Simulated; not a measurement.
How long does CCSD(T) take for C7H5Cl?

C7H5Cl (SMILES C#CC1=CCC(Cl)=C1) has 13 atoms, and is taken here as neutral and with spin multiplicity 1. A run at the CCSD(T)/def2-SVP level (141 basis functions) needed 55 s, on 2 threads of an Arm Neoverse V2. Every run below took under a minute.

Neighbour distances: C–Cl 1.73 Å, C–C 1.23 to 1.50 Å, C–H 1.08 to 1.11 Å. Single points, computed with an electronic-structure code. Hardware for each run: 2 threads of an Arm Neoverse V2.

Method   Basis                       Energy (hartree)  Correlation energy (hartree)  Wall time  Notes
MP2      def2-TZVPP (329 functions)  −728.76855        −1.28169                      20 s       12 frozen orbitals
CCSD(T)  def2-SVP (141 functions)    −728.17243        −1.13811                      55 s       12 frozen orbitals

No ratio is drawn from the two times, since the runs differ in settings.

Another geometry was used too. Neighbour distances: C–Cl 1.71 Å, C–C 1.20 to 1.50 Å, C–H 1.05 to 1.09 Å. Single point, computed with an electronic-structure code. Settings: def2-SVP (141 functions); no search from other starts. r²SCAN-D4 took 3.3 s on 2 threads of an Arm Neoverse V2. Result: energy −729.31737 hartree, HOMO–LUMO gap 3.50 eV.

The CCSD(T)/def2-SVP run was launched with:
    dft run input.yaml --threads 2 --pin off --max-ram 5220MiB --events-out events.jsonl --progress --plain --runs-dir runs

Each time is the wall time of a single run on a host shared with other jobs, which makes it rough. The times of the program are those of a development build of December 2026. Unless noted, its times include a search for a lower state from other starts. Results belong to these settings; their convergence is not shown here.
